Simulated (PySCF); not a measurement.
# What mPW1PW91 and PBE0 cost for C3HBrClNS

C3HBrClNS (SMILES Clc1cnsc1Br) has 8 atoms, and is taken here as neutral and with spin multiplicity 1. A run at the PBE0/def2-SVP level (129 basis functions) took 6.8 s in PySCF, on 1 thread of an Intel Xeon Platinum 8488C (Sapphire Rapids).

Neighbour distances include: C–Br 1.86 Å, C–Cl 1.71 Å, N–S 1.62 Å, C–S 1.73 Å. NMR calculation, run with PySCF 2.14.0 (with in-house routines). Settings: pcSseg-1 (162 functions); density fitting; continuum solvent, cyclohexane. mPW1PW91 took 19 s on 1 thread of an Intel Xeon Platinum 8488C (Sapphire Rapids). Result: mean C shielding 31.9 ppm, mean H shielding 23.33 ppm, HOMO–LUMO gap 6.03 eV.

The geometry is the same as above. Single point, run with PySCF 2.14.0 (with in-house routines). Settings: def2-SVP (129 functions); density fitting; continuum solvent, cyclohexane. PBE0 took 6.8 s on 1 thread of an Intel Xeon Platinum 8488C (Sapphire Rapids). Result: energy −3600.70364 hartree, HOMO–LUMO gap 6.05 eV, dipole 0.72 D.

Times are wall-clock times, each measured once on a host shared with other jobs, which makes it rough. The results hold for the settings shown, and need not be converged.
